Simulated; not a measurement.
CH2AlPSn at 2 levels of theory: results, times and hardware

CH2AlPSn (SMILES [AlH2][C]1=[Sn]=[P]1) has 6 atoms, and is taken here as neutral and with spin multiplicity 1. A run at the r²SCAN-D4/def2-SVP level (86 basis functions) finished in 2.5 s, on 1 thread of an Arm Neoverse V2. Every run below took under ten seconds.

Neighbour distances include: Sn–P 2.46 Å, Sn–C 2.17 Å, C–P 1.73 Å, Al–C 1.96 Å. Single points, computed with an electronic-structure code. Hardware for each run: 1 thread of an Arm Neoverse V2.

Method     Basis                    Energy (hartree)  Wall time  Notes
r²SCAN-D4  def2-SVP (86 functions)  −837.12694        2.5 s      no search from other starts; core potential
HF         STO-3G (52 functions)    −6577.68867       0.62 s

No ratio is drawn from the two times, since the runs differ in settings.

The r²SCAN-D4/def2-SVP run was launched with:
    dft run input.yaml --threads 1 --pin off --max-ram 2610MiB --events-out events.jsonl --progress --plain --runs-dir runs

Each time is the wall time of a single run on a shared host, where other jobs can slow it. The program was a development build of December 2026, and later builds may differ in speed. Unless noted, its times include a search for a lower state from other starts. Results belong to these settings; their convergence is not shown here.
